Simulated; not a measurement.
# FeN2H4 at 8 levels of theory: results, times and hardware

FeN2H4 has 7 atoms, and is taken here with a charge of +1 and with spin multiplicity 6, which need not be its ground state. A run at the CCSD(T)/def2-TZVP level (131 basis functions) took 96 s, on 2 threads of an Intel Xeon Platinum 8375C (Ice Lake), building on an earlier run.

Neighbour distances: Fe–N 1.85 Å, N–H 1.01 Å. Single points, run with an electronic-structure code. Settings: def2-TZVP (131 functions); unrestricted; no search from other starts; started from an earlier run. Each run used 2 threads of an Intel Xeon Platinum 8375C (Ice Lake).

| Method | Energy (hartree) | Correlation energy (hartree) | Wall time | Notes |
| --- | --- | --- | --- | --- |
| BLYP-D4 | −1375.45870 | – | 4.6 s |  |
| PBE-D4 | −1375.05473 | – | 3.5 s |  |
| r²SCAN-D4 | −1375.34418 | – | 8.0 s |  |
| HF | −1373.45714 | – | 5.5 s |  |
| CAM-B3LYP-D4 | −1375.42719 | – | 11 s |  |
| PBE0-D4 | −1375.05913 | – | 6.0 s |  |
| B2PLYP | −1375.11046 | – | 13 s | 7 frozen orbitals |
| CCSD(T) | −1374.35303 | −0.89588 | 96 s | 7 frozen orbitals |

No ratio to PBE-D4 is drawn for the higher levels, because of different settings or a start from an earlier run. The T1 diagnostic reaches 0.066, so coupled cluster is less dependable here than usual.

The CCSD(T) run was launched with `dft run in.yaml --threads 2 --pin off --events-out ev --progress --plain --max-ram 4352MiB`.

Times are wall-clock times, each measured once on a shared host, where other jobs can slow it. The program was a development build of December 2026, and later builds may differ in speed. Results belong to these settings; their convergence is not shown here.
